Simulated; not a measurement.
# The cost of calculations on Al2SnH2O

Al2SnH2O has 6 atoms, and is taken here as neutral and with spin multiplicity 1. A run at the CCSD(T)/def2-SVP level (86 basis functions) needed 7.8 s, on 1 thread of an Arm Neoverse V1. Every run below took under a minute.

Neighbour distances: Al–Sn 2.68 Å, Al–O 1.75 to 1.78 Å, Sn–H 1.82 Å, Al–H 1.61 Å. Single points, computed with an electronic-structure code. Settings: core potential. Hardware for each run: 1 thread of an Arm Neoverse V1.
- MP2 (def2-TZVPP, 193 functions; 15 frozen orbitals): 11 s; energy −774.01577 hartree, correlation energy −0.68500 hartree
- CCSD(T) (def2-SVP, 86 functions; 15 frozen orbitals): 7.8 s; energy −773.50109 hartree, correlation energy −0.44108 hartree

No cost ratio is given, since the runs differ in settings.

The CCSD(T)/def2-SVP run was launched with `dft run input.yaml --threads 1 --pin off --max-ram 2610MiB --events-out events.jsonl --progress --plain --runs-dir runs`.

Each time is the wall time of a single run on a host shared with other jobs, which makes it rough. The program was a development build of December 2026, and later builds may differ in speed. Unless noted, its times include a search for a lower state from other starts. Results belong to these settings; their convergence is not shown here.
